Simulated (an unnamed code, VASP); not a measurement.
# How long does HSE06 take for Al32N31?

The system is a supercell of composition Al32N31 with a charge of +1 per cell. A run at the HSE06 level (63 atoms, 1×1×1 shifted k mesh) needed 1.7 min in the unnamed code, on 7 threads of an Arm Neoverse V2.

Cell: 63 atoms, edges of 8.755 Å, angles of 90°, 10.65 Å³ per atom. Single point with forces, populations and analysis of states, computed with the unnamed code. Settings: plane waves to 420 eV with PAW; a 1×1×1 shifted k mesh; no spin polarisation; symmetry off. HSE06 took 1.7 min on 7 threads of an Arm Neoverse V2. Result: gap 4.27 eV, largest force 0.205 eV/Å.

The cell is the same as above. Single point with forces, stress and fields on a grid, run with VASP 6.6.1. Settings: plane waves to 520 eV with PAW (Al, N); a 1×1×1 shifted k mesh; no spin polarisation; symmetry off. PBEsol result: largest force 0.058 eV/Å.

The HSE06 run was launched with `dft run in.yaml --threads 7 --pin off --max-ram 13300MiB --runs-dir r --events-out ev --progress --plain`.

Each time is the wall time of a single run on a host shared with other jobs, which makes it rough. The times of the unnamed code are those of a development build of December 2026. Gaps lie between the cell's highest filled and lowest empty level on the k mesh. The 1×1×1 mesh is coarse, and a denser one would cost more. Results belong to these settings; their convergence is not shown here.
